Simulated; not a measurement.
# C2H7OSi: results and run times by method

C2H7OSi (SMILES C[CH][SiH2]O) has 11 atoms, and is taken here as neutral and with spin multiplicity 2. A run at the r²SCAN-D4/def2-SVP level (95 basis functions) finished in 2.7 s, on 2 threads of an Arm Neoverse V1. Every run below took under ten seconds.

Neighbour distances include: Si–O 1.63 Å, Si–C 1.85 Å, C–C 1.48 Å, Si–H 1.46 to 1.47 Å. Single points, run with an electronic-structure code. Settings: unrestricted. Hardware for each run: 2 threads of an Arm Neoverse V1.

| Method | Basis | Energy (hartree) | Wall time | Notes |
| --- | --- | --- | --- | --- |
| r²SCAN-D4 | def2-SVP (95 functions) | −444.79880 | 2.7 s | no search from other starts |
| HF | STO-3G (31 functions) | −438.29867 | 0.16 s |  |

No ratio is drawn from the two times, since the runs differ in settings.

The r²SCAN-D4/def2-SVP run was launched with `dft run input.yaml --threads 2 --pin off --max-ram 4350MiB --events-out events.jsonl --progress --plain --runs-dir runs`.

Times are wall-clock times, each measured once on a shared host, where other jobs can slow it. The program was a development build of December 2026, and later builds may differ in speed. Unless noted, its times include a search for a lower state from other starts. The results hold for the settings shown, and need not be converged.
